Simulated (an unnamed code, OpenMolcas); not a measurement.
# Timings for N2H3: PBE, CCSD(T) and more

N2H3 has 5 atoms, and is taken here as neutral and with spin multiplicity 4, which need not be its ground state. A run at the CCSD(T)/def2-QZVPP level (204 basis functions) needed 3.2 min in the unnamed code, on 4 threads of an Arm Neoverse N1. Every run below took under five minutes.

Neighbour distances: N–N 1.34 Å, N–H 1.01 to 1.02 Å. Single points, run with the unnamed code. Settings: unrestricted.

| Method | Basis | Energy (hartree) | Correlation energy (hartree) | Wall time | Hardware | Notes |
| --- | --- | --- | --- | --- | --- | --- |
| BLYP | cc-pVDZ (43 functions) | −110.93654 | – | 1.1 s | 1 thread, AMD EPYC 7B13 (Zen 3) |  |
| PBE | cc-pVDZ (43 functions) | −110.84138 | – | 1.2 s | 1 thread, AMD EPYC 7B13 (Zen 3) |  |
| r²SCAN | cc-pVDZ (43 functions) | −110.90919 | – | 2.1 s | 1 thread, AMD EPYC 7B13 (Zen 3) |  |
| HF | cc-pVDZ (43 functions) | −110.32223 | – | 0.88 s | 1 thread, AMD EPYC 7B13 (Zen 3) |  |
| B3LYP | cc-pVDZ (43 functions) | −110.96696 | – | 1.7 s | 1 thread, AMD EPYC 7B13 (Zen 3) |  |
| PBE0 | cc-pVDZ (43 functions) | −110.83943 | – | 1.7 s | 1 thread, AMD EPYC 7B13 (Zen 3) |  |
| ωB97M-V | cc-pVDZ (43 functions) | −110.90535 | – | 5.5 s | 1 thread, AMD EPYC 7B13 (Zen 3) |  |
| B2PLYP | cc-pVDZ (43 functions) | −110.84776 | – | 1.8 s | 1 thread, AMD EPYC 7B13 (Zen 3) | 2 frozen orbitals |
| MP2 | cc-pVDZ (43 functions) | −110.62224 | −0.30001 | 0.79 s | 1 thread, AMD EPYC 7B13 (Zen 3) | no frozen orbitals |
| RPA@PBE | cc-pVDZ (43 functions) | −110.81731 | −0.52251 | 1.8 s | 1 thread, AMD EPYC 7B13 (Zen 3) | 2 frozen orbitals |
| CCSD(T) | def2-TZVPP (104 functions) | −110.79777 | −0.41566 | 40 s | 1 × NVIDIA H100 + 2 threads, AMD EPYC 7R13 (Zen 3) | 2 frozen orbitals |
| CCSD(T) | def2-QZVPP (204 functions) | −110.83689 | −0.43879 | 3.2 min | 4 threads, Arm Neoverse N1 | 2 frozen orbitals |

No ratio to PBE/cc-pVDZ is drawn for the higher levels, because of different hardware or settings or searches for a lower state. The T1 diagnostic reaches 0.059, so coupled cluster is less dependable here than usual.

Another geometry was used too. Neighbour distances: N–N 1.33 Å, N–H 1.01 to 1.02 Å. Single points, run with OpenMolcas 26.06. Settings: STO-3G (13 functions). Each run used 1 thread of an Arm Neoverse V1.

| Method | Energy (hartree) | Dipole (D) | Notes |
| --- | --- | --- | --- |
| PBE | −109.19237 | 0.48 | unrestricted |
| r²SCAN | −109.27390 | 0.68 | unrestricted |
| HF | −108.69050 | 0.73 | unrestricted |
| PBE0 | −109.20106 | 0.77 | unrestricted |
| CCSD(T) | −108.80174 | – | 2 frozen orbitals; restricted open-shell |

The CCSD(T)/def2-QZVPP run was launched with `dft run in.yaml --threads 4 --pin off --events-out ev --progress --plain --max-ram 9574MiB`.

Each time is the wall time of a single run on a host shared with other jobs, which makes it rough. Other jobs may have used the GPU too. The unnamed code was a development build of December 2026, and later builds may differ in speed. Unless noted, its times include a search for a lower state from other starts. The results hold for the settings shown, and need not be converged.
